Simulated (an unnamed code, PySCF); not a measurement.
How long does CCSD(T) take for C4H10S?

C4H10S (SMILES CSC(C)C) has 15 atoms, and is taken here as neutral and with spin multiplicity 1. A run at the CCSD(T)/def2-TZVPP level (306 basis functions) needed 17 min in the unnamed code, on 4 threads of an Arm Neoverse V1.

Neighbour distances: C–S 1.80 to 1.82 Å, C–C 1.52 Å, C–H 1.09 to 1.10 Å. Single points, computed with the unnamed code. Each run used 4 threads of an Arm Neoverse V1.

Method      Basis                       Energy (hartree)  Correlation energy (hartree)  HOMO–LUMO gap (eV)  Dipole (D)  Wall time  Notes
LDA         def2-TZVPP (306 functions)  −553.82137        –                             4.99                –           1.8 s
revPBE-D4   def2-TZVPP (306 functions)  −556.62514        –                             5.09                –           3.0 s
B97M-V      def2-TZVPP (306 functions)  −556.61599        –                             5.58                –           12 s
r²SCAN-D4   def2-TZVPP (306 functions)  −556.58502        –                             5.72                1.63        7.0 s      also forces
HSE06-D4    def2-TZVPP (306 functions)  −556.36610        –                             6.38                –           4.7 s
PBE0-D4     def2-TZVPP (306 functions)  −556.38465        –                             7.16                –           4.2 s
r²SCAN0-D4  def2-TZVPP (306 functions)  −556.57065        –                             7.65                –           7.5 s
PBE-QIDH    def2-TZVPP (306 functions)  −556.27077        –                             –                   –           9.0 s      9 frozen orbitals
MP2         def2-QZVPP (598 functions)  −555.86521        −0.95146                      –                   –           46 s       9 frozen orbitals
RPA@PBE     def2-TZVPP (306 functions)  −556.35567        −1.51235                      –                   –           8.5 s      9 frozen orbitals
CCSD(T)     def2-TZVPP (306 functions)  −555.88660        −0.99187                      –                   –           17 min     9 frozen orbitals

With matching settings and hardware, PBE-QIDH/def2-TZVPP took about 5.0 times as long as LDA/def2-TZVPP, RPA@PBE/def2-TZVPP about 4.7 times and CCSD(T)/def2-TZVPP about 560 times. No ratio to LDA/def2-TZVPP is drawn for r²SCAN-D4/def2-TZVPP or MP2/def2-QZVPP, since the runs differ in settings.

Another geometry was used too. Neighbour distances: C–S 1.81 to 1.83 Å, C–C 1.52 to 1.53 Å, C–H 1.09 Å. Single points, computed with PySCF 2.14.0. Settings: density fitting. Hardware for each run: 4 threads of an Intel Xeon Platinum 8259CL (Cascade Lake).

Method     Basis                       Energy (hartree)  Correlation energy (hartree)  HOMO–LUMO gap (eV)  Dipole (D)  Notes
PBE-D4     def2-TZVPP (306 functions)  −556.32194        –                             4.98                1.56
r²SCAN-D4  def2-TZVPP (306 functions)  −556.58618        –                             5.57                1.65
B3LYP-D4   def2-TZVPP (306 functions)  −556.75903        –                             6.65                1.57
B2PLYP     def2-TZVPP (306 functions)  −556.42791        –                             –                   –           9 frozen orbitals
MP2        cc-pVTZ (294 functions)     −555.78904        −0.89154                      –                   –           9 frozen orbitals

The CCSD(T)/def2-TZVPP run was launched with:
    dft run in.yaml --threads 4 --pin off --events-out ev --progress --plain --max-ram 10444MiB

Each time is the wall time of a single run on a host shared with other jobs, which makes it rough. The unnamed code was a development build of December 2026, and later builds may differ in speed. Unless noted, its times include a search for a lower state from other starts. Results belong to these settings; their convergence is not shown here.
